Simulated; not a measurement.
# Timings for CH6AlNOSi: PBE, CCSD(T) and more

CH6AlNOSi has 11 atoms, and is taken here as neutral and with spin multiplicity 1. A run at the CCSD(T)/def2-TZVPP level (261 basis functions) finished in 2.3 min, on 4 threads of an Arm Neoverse V1. Every run below took under five minutes.

Neighbour distances include: Al–Si 2.27 Å, Si–O 1.68 Å, Al–O 1.75 Å, Al–N 2.00 Å. Single points, run with an electronic-structure code. Each run used 4 threads of an Arm Neoverse V1.

| Method | Basis | Energy (hartree) | Correlation energy (hartree) | HOMO–LUMO gap (eV) | Dipole (D) | Wall time | Notes |
| --- | --- | --- | --- | --- | --- | --- | --- |
| PBE-D4 | def2-TZVPP (261 functions) | −703.25746 | – | 3.15 | 5.12 | 2.6 s | also forces |
| r²SCAN-D4 | def2-TZVPP (261 functions) | −703.59685 | – | 3.64 | 5.20 | 5.5 s | also forces |
| PBE0-D4 | def2-TZVPP (261 functions) | −703.31421 | – | 4.97 | – | 3.3 s |  |
| ωB97M-V | def2-TZVPP (261 functions) | −703.63434 | – | 8.55 | 5.19 | 13 s | also forces |
| ωB97X-V | def2-TZVPP (261 functions) | −703.59571 | – | 9.08 | – | 9.0 s |  |
| B2PLYP | def2-TZVPP (261 functions) | −703.37096 | – | – | – | 6.0 s | 13 frozen orbitals |
| MP2 | def2-QZVPP (491 functions) | −702.54293 | −0.87769 | – | – | 23 s | 13 frozen orbitals |
| CCSD(T) | def2-TZVPP (261 functions) | −702.53187 | −0.89103 | – | – | 2.3 min | 13 frozen orbitals |

With matching settings and hardware, r²SCAN-D4/def2-TZVPP took about 2.2 times as long as PBE-D4/def2-TZVPP, and ωB97M-V/def2-TZVPP about 5.1 times. No ratio to PBE-D4/def2-TZVPP is drawn for the other higher levels, since the runs differ in settings.

The CCSD(T)/def2-TZVPP run was launched with `dft run in.yaml --threads 4 --pin off --events-out ev --progress --plain --max-ram 10444MiB`.

Each time is the wall time of a single run on a shared host, where other jobs can slow it. The program was a development build of December 2026, and later builds may differ in speed. Unless noted, its times include a search for a lower state from other starts. Results belong to these settings; their convergence is not shown here.
